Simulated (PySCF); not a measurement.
How long does PBE0 take for C5H12O2Si?

C5H12O2Si (SMILES CCC[SiH]1OCCO1) has 20 atoms, and is taken here as neutral and with spin multiplicity 1. An NMR calculation at the PBE0/pcSseg-1 level (203 basis functions) took 35 s in PySCF, on 1 thread of an Arm Neoverse V1.

Neighbour distances include: Si–O 1.68 Å, Si–C 1.86 Å, C–O 1.41 Å, C–C 1.52 to 1.53 Å. NMR calculations, run with PySCF 2.14.0 (with in-house routines). Settings: pcSseg-1 (203 functions); density fitting. Each run used 1 thread of an Arm Neoverse V1.

Method  Mean C shielding (ppm)  Mean H shielding (ppm)  HOMO–LUMO gap (eV)  Wall time  Notes
B97-2   146.0                   29.07                   8.52                38 s
PBE0    146.9                   28.91                   8.74                35 s       continuum solvent, benzene

No cost ratio is given, since the runs differ in settings.

Each time is the wall time of a single run on a host shared with other jobs, which makes it rough. Results belong to these settings; their convergence is not shown here.
